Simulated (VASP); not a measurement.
How long does r²SCAN take for C20H12?

The system is a slab of composition C20H12. A run at the r²SCAN level (32 atoms, 3×3×1 k mesh) finished in 28 min in VASP, with 1 MPI rank on an Intel Xeon Platinum 8375C (Ice Lake).

Cell: 32 atoms, edges of 5.049, 5.049 and 18.136 Å, angles of 90°. Single point with forces and stress, run with VASP 6.6.1. Settings: plane waves to 520 eV with PAW (C, H); a 2×2×1 k mesh; no spin polarisation. PBE-D3(BJ) took 8.3 min with 1 MPI rank on an Intel Xeon Platinum 8259CL (Cascade Lake). Result: gap 0.19 eV, largest force 8.928 eV/Å.

The forces show that the atoms are well away from equilibrium.

Another structure of this composition: 32 atoms, edges of 5.049, 5.049 and 16.136 Å, angles of 90°. Single point with forces, stress and fields on a grid, computed with VASP 6.6.1. Settings: plane waves to 520 eV with PAW (C, H); a 3×3×1 k mesh; no spin polarisation. r²SCAN took 28 min with 1 MPI rank on an Intel Xeon Platinum 8375C (Ice Lake). Result: gap 2.28 eV, largest force 9.042 eV/Å.

The forces show that the atoms are well away from equilibrium. The time of r²SCAN includes a first step with PBE, which took 5.5 min.

Each step of the r²SCAN run was launched with:
    mpirun -np 1 vasp_std > vasp.out

Times are wall-clock times, each measured once on a shared host, where other jobs can slow it. Gaps lie between the cell's highest filled and lowest empty level on the k mesh. Results belong to these settings; their convergence is not shown here.
